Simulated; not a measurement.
# How long does CCSD(T) take for CH3OSi2?

CH3OSi2 has 7 atoms, and is taken here with a charge of −1 and with spin multiplicity 1. A run at the CCSD(T)/def2-TZVPPD level (224 basis functions) needed 39 s, on 2 threads of an Intel Xeon 6975P-C (Granite Rapids).

Neighbour distances: Si–Si 2.19 Å, C–O 1.13 Å, Si–H 1.51 to 1.54 Å. No bond of normal length joins CO and Si2H3, which come within 3.27 Å. Single points, computed with an electronic-structure code. Settings: def2-TZVPPD (224 functions). Each run used 2 threads of an Intel Xeon 6975P-C (Granite Rapids).
- PBE-D4: 2.0 s; energy −693.72722 hartree
- r²SCAN-D4: 3.8 s; energy −694.02825 hartree
- B3LYP-D4: 2.9 s; energy −694.20025 hartree
- PBE0-D4: 2.7 s; energy −693.77188 hartree, HOMO–LUMO gap 3.30 eV
- ωB97M-V: 6.5 s; energy −694.06462 hartree
- CCSD(T) (12 frozen orbitals): 39 s; energy −693.04228 hartree, correlation energy −0.69192 hartree

At the same numerical settings on the same kind of machine, r²SCAN-D4 took about 1.9 times as long as PBE-D4, ωB97M-V about 3.3 times and CCSD(T) about 20 times.

The CCSD(T) run was launched with `dft run in.yaml --threads 2 --pin off --events-out ev --progress --plain --max-ram 4352MiB`.

Times are wall-clock times, each measured once on a host shared with other jobs, which makes it rough. The program was a development build of December 2026, and later builds may differ in speed. Unless noted, its times include a search for a lower state from other starts. Results belong to these settings; their convergence is not shown here.
